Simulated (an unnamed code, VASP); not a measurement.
# Timings for CuI: r²SCAN

The system is a crystal of composition CuI. A relaxation of cell and atoms at the r²SCAN+rVV10 level (4 atoms, 8×8×8 k mesh) needed 7.2 min in the unnamed code, on 2 threads of an Intel Xeon at 2.5 GHz (Skylake/Cascade Lake).

Starting cell: 4 atoms, space group I4/mmm, edges of 8.132 Å, angles of 153.2°, 153.2° and 38.2°, 27.22 Å³ per atom. Relaxation of cell and atoms, run with the unnamed code. Further output: fields on a grid. Settings: plane waves to 500 eV with PAW; an 8×8×8 k mesh; no spin polarisation. r²SCAN+rVV10 took 7.2 min on 2 threads of an Intel Xeon at 2.5 GHz (Skylake/Cascade Lake). Result: relaxed volume 27.34 Å³/atom, gap 0.55 eV.

The cell is the same as at the start above. Single point with forces and stress, run with VASP 6.6.1. Settings: plane waves to 520 eV with PAW (Cu, I); an 8×8×8 k mesh; no spin polarisation; PBEsol, with 1 MPI rank on an Intel Xeon Platinum 8259CL (Cascade Lake). Result: gap 0.23 eV, pressure 0.1 GPa, largest force 0.015 eV/Å.

The r²SCAN+rVV10 run was launched with `dft run input.yaml --threads 2 --pin off --max-ram 2211MiB --backend cpu --events-out ev --progress --plain --runs-dir out`.

Each time is the wall time of a single run on a host shared with other jobs, which makes it rough. The unnamed code was a development build of December 2026, and later builds may differ in speed. Gaps are read on the k mesh, which can miss the band edges. Results belong to these settings; their convergence is not shown here.
